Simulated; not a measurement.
# C2H10BN at 2 levels of theory: results, times and hardware

C2H10BN has 14 atoms, and is taken here as neutral and with spin multiplicity 1. A geometry optimisation at the B3LYP/6-31G* level (80 basis functions) took 81 s, on 1 thread of an Arm Neoverse V1. Every run below took under five minutes.

Neighbour distances at the start include: C–N 1.45 Å, B–N 1.47 Å, B–C 1.58 Å, N–H 1.01 Å. No bond of normal length joins C2H8BN and H2, which come within 2.17 Å. Geometry optimisation, run with an electronic-structure code. Settings: 6-31G* (80 functions). B3LYP took 81 s on 1 thread of an Arm Neoverse V1. Result: energy −161.85328 hartree, dipole 1.63 D.

Neighbour distances at the start include: C–N 1.44 Å, B–N 1.47 Å, B–C 1.58 Å, N–H 1.00 Å. No bond of normal length joins C2H8BN and H2, which come within 2.21 Å. Geometry optimisation, computed with an electronic-structure code. Settings: def2-SVP (106 functions). HF took 29 s on 2 threads of an Arm Neoverse V2. Result: energy −160.58537 hartree, dipole 1.54 D.

The B3LYP/6-31G* run was launched with `dft run input.yaml --threads 1 --pin off --max-ram 2048MiB --backend cpu --events-out ev --progress --plain --runs-dir out`.

Times are wall-clock times, each measured once on a host shared with other jobs, which makes it rough. The times of the program are those of a development build of December 2026. Unless noted, its times include a search for a lower state from other starts. The results hold for the settings shown, and need not be converged.
